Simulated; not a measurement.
# How long does RPA@PBE0 take for C2H24Si9?

C2H24Si9 (SMILES C[SiH2][SiH2][SiH2][SiH2][SiH2][SiH2][SiH2][SiH2][SiH2]C) has 35 atoms, and is taken here as neutral and with spin multiplicity 1. A run at the RPA@PBE0/6-31++G** level (378 basis functions) needed 2.4 min, on 4 threads of an Intel Xeon at 2.5 GHz. Every run below took under five minutes.

Neighbour distances: Si–Si 2.35 Å, Si–C 1.89 Å, Si–H 1.50 Å, C–H 1.10 Å. Single points, computed with an electronic-structure code. Settings: no search from other starts. Each run used 4 threads of an Intel Xeon at 2.5 GHz.

| Method | Basis | Energy (hartree) | Correlation energy (hartree) | HOMO–LUMO gap (eV) | Dipole (D) | Wall time | Notes |
| --- | --- | --- | --- | --- | --- | --- | --- |
| PBE-D4 | def2-SVP (310 functions) | −2693.75900 | – | 5.37 | – | 17 s | started from an earlier run |
| r²SCAN-D4 | def2-TZVP (539 functions) | −2695.93347 | – | 5.54 | 0.68 | 76 s | started from an earlier run; also forces |
| HF | 6-31G (183 functions) | −2689.57323 | – | 12.48 | – | 13 s |  |
| B3LYP-D4 | 6-31G (183 functions) | −2695.95322 | – | 7.13 | – | 20 s |  |
| PBE0-D4 | def2-SVP (310 functions) | −2694.06230 | – | 7.14 | – | 37 s | started from an earlier run |
| MP2 | def2-SVP (310 functions) | −2690.43838 | −1.20421 | – | – | 45 s | 47 frozen orbitals; started from an earlier run |
| RPA@PBE0 | 6-31++G** (378 functions) | −2692.14670 | −2.21759 | – | – | 2.4 min | no frozen orbitals |

At the same numerical settings on the same kind of machine, B3LYP-D4/6-31G took about 1.5 times as long as HF/6-31G. No ratio to HF/6-31G is drawn for PBE0-D4/def2-SVP, MP2/def2-SVP or RPA@PBE0/6-31++G**, since the runs differ in settings.

The RPA@PBE0/6-31++G** run was launched with `dft run in.yaml --threads 4 --pin off --events-out ev --progress --plain --max-ram 6963MiB`.

Each time is the wall time of a single run on a host shared with other jobs, which makes it rough. The program was a development build of December 2026, and later builds may differ in speed. The results hold for the settings shown, and need not be converged.
